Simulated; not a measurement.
# What HF and r²SCAN cost for CH5FSi3

CH5FSi3 (SMILES F[Si]#[Si]C[SiH3]) has 10 atoms, and is taken here as neutral and with spin multiplicity 1. A run at the r²SCAN-D4/def2-SVP level (107 basis functions) took 2.6 s, on 2 threads of an Arm Neoverse V1. Every run below took under ten seconds.

Neighbour distances include: Si–Si 2.29 Å, Si–F 1.68 Å, Si–C 1.89 to 1.94 Å, Si–H 1.46 to 1.47 Å. Single points, computed with an electronic-structure code. Each one ran with 2 threads of an Arm Neoverse V1.

| Method | Basis | Energy (hartree) | Wall time | Notes |
| --- | --- | --- | --- | --- |
| r²SCAN-D4 | def2-SVP (107 functions) | −1008.83191 | 2.6 s | no search from other starts |
| HF | STO-3G (42 functions) | −995.07151 | 0.20 s |  |

No ratio is drawn from the two times, since the runs differ in settings.

The r²SCAN-D4/def2-SVP run was launched with `dft run input.yaml --threads 2 --pin off --max-ram 4350MiB --events-out events.jsonl --progress --plain --runs-dir runs`.

Each time is the wall time of a single run on a host shared with other jobs, which makes it rough. The program was a development build of December 2026, and later builds may differ in speed. Unless noted, its times include a search for a lower state from other starts. Results belong to these settings; their convergence is not shown here.
